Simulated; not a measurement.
# What PBE and CCSD(T) cost for AlH2OI

AlH2OI has 5 atoms, and is taken here as neutral and with spin multiplicity 1. A run at the CCSD(T)/def2-TZVPP level (151 basis functions) took 30 s, on 2 threads of an Arm Neoverse V1. Every run below took under a minute.

Neighbour distances: Al–I 2.66 Å, Al–O 2.17 Å, O–H 0.96 to 0.97 Å. Single points, run with an electronic-structure code. Settings: def2-TZVPP (151 functions); core potential. Hardware for each run: 2 threads of an Arm Neoverse V1.

| Method | Energy (hartree) | Correlation energy (hartree) | HOMO–LUMO gap (eV) | Wall time | Notes |
| --- | --- | --- | --- | --- | --- |
| PBE-D4 | −616.44256 | – | – | 1.4 s |  |
| r²SCAN-D4 | −616.71403 | – | – | 3.0 s |  |
| B3LYP-D4 | −616.79396 | – | – | 2.0 s |  |
| PBE0-D4 | −616.48848 | – | 4.57 | 2.0 s |  |
| ωB97M-V | −616.61215 | – | – | 7.0 s |  |
| CCSD(T) | −615.53203 | −0.82234 | – | 30 s | 10 frozen orbitals |

At the same numerical settings on the same kind of machine, r²SCAN-D4 took about 2.2 times as long as PBE-D4, ωB97M-V about 5.2 times and CCSD(T) about 22 times.

The CCSD(T) run was launched with `dft run in.yaml --threads 2 --pin off --events-out ev --progress --plain --max-ram 4352MiB`.

Times are wall-clock times, each measured once on a host shared with other jobs, which makes it rough. The program was a development build of December 2026, and later builds may differ in speed. Unless noted, its times include a search for a lower state from other starts. The results hold for the settings shown, and need not be converged.
